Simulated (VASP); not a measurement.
# Sr at 3 levels of theory: results, times and hardware

The system is a periodic cell of composition Sr. A run at the r²SCAN level (3 atoms, 6×6×2 k mesh) finished in 2.9 min in VASP, with 1 MPI rank on an Intel Xeon Platinum 8488C (Sapphire Rapids). Every run below took under five minutes.

Cell: 3 atoms, edges of 4.324, 4.324 and 10.877 Å, angles of 101.6°, 101.6° and 60.1°, 57.13 Å³ per atom. Single points with forces and stress, computed with VASP 6.6.1. Settings: a 6×6×2 k mesh; no spin polarisation.

| Method | Basis | Gap (eV) | Pressure (GPa) | Largest force (eV/Å) | Wall time | Hardware | Notes |
| --- | --- | --- | --- | --- | --- | --- | --- |
| PBE | PAW (Sr_sv), 520 eV | none | −0.4 | 0.006 | 65 s | 1 MPI rank, Intel Xeon Platinum 8488C (Sapphire Rapids) | also fields on a grid |
| PBEsol | PAW (Sr_sv), 500 eV | none | −1.0 | 0.005 | 42 s | 1 MPI rank, Intel Xeon |  |
| r²SCAN | PAW (Sr_sv), 520 eV | none | 0.0 | 0.011 | 2.9 min | 1 MPI rank, Intel Xeon Platinum 8488C (Sapphire Rapids) |  |

No ratio to PBE is drawn for r²SCAN, since the runs differ in settings. The time of r²SCAN includes a first step with PBE, which took 42 s. A busy host probably lengthened the run of r²SCAN.

Each step of the r²SCAN run was launched with `mpirun -np 1 vasp_std > vasp.out`.

Times are wall-clock times, each measured once on a shared host, where other jobs can slow it. The results hold for the settings shown, and need not be converged.
